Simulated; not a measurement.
# How long does CCSD(T) take for CH5NS?

CH5NS (SMILES CNS) has 8 atoms, and is taken here as neutral and with spin multiplicity 1. A run at the CCSD(T)/def2-TZVP level (129 basis functions) finished in 6.9 s, on 2 threads of an Arm Neoverse V2. Every run below took under ten seconds.

Neighbour distances include: N–S 1.72 Å, C–N 1.45 Å, S–H 1.34 Å, N–H 1.02 Å. Single points, computed with an electronic-structure code. Each one ran with 2 threads of an Arm Neoverse V2.

| Method | Basis | Energy (hartree) | Wall time | Notes |
| --- | --- | --- | --- | --- |
| r²SCAN-D4 | def2-SVP (71 functions) | −493.74252 | 0.86 s | no search from other starts |
| HF | STO-3G (24 functions) | −487.19610 | 0.06 s |  |

No ratio is drawn from the two times, since the runs differ in settings.

Another geometry was used too. Neighbour distances include: N–S 1.71 Å, C–N 1.46 Å, S–H 1.35 Å, N–H 1.01 Å. Single point, run with an electronic-structure code. Settings: def2-TZVP (129 functions). CCSD(T) (7 frozen orbitals) took 6.9 s on 2 threads of an Arm Neoverse V2. Result: energy −493.39560 hartree, correlation energy −0.61699 hartree.

The CCSD(T)/def2-TZVP run was launched with `dft run input.yaml --threads 2 --pin off --max-ram 4350MiB --events-out events.jsonl --progress --plain --runs-dir runs`.

Each time is the wall time of a single run on a shared host, where other jobs can slow it. The program was a development build of December 2026, and later builds may differ in speed. Unless noted, its times include a search for a lower state from other starts. Results belong to these settings; their convergence is not shown here.
